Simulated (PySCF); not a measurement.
What PBE0 and HSE06 cost for C5H12Se

C5H12Se (SMILES CCCC[Se]C) has 18 atoms, and is taken here as neutral and with spin multiplicity 1. An NMR calculation at the HSE06/pcSseg-1 level (186 basis functions) took 53 s in PySCF, on 1 thread of an Arm Neoverse V1. Every run below took under a minute.

Neighbour distances: C–Se 1.95 to 1.97 Å, C–C 1.52 to 1.53 Å, C–H 1.09 Å. NMR calculations, run with PySCF 2.14.0 (with in-house routines). Settings: pcSseg-1 (186 functions); density fitting. Hardware for each run: 1 thread of an Arm Neoverse V1.

Method  Mean C shielding (ppm)  Mean H shielding (ppm)  HOMO–LUMO gap (eV)  Wall time  Notes
HSE06   160.5                   30.03                   5.87                53 s
PBE0    161.4                   30.03                   6.66                36 s       also field gradients and fields on a grid

No cost ratio is given, since the runs differ in settings.

Times are wall-clock times, each measured once on a host shared with other jobs, which makes it rough. Results belong to these settings; their convergence is not shown here.
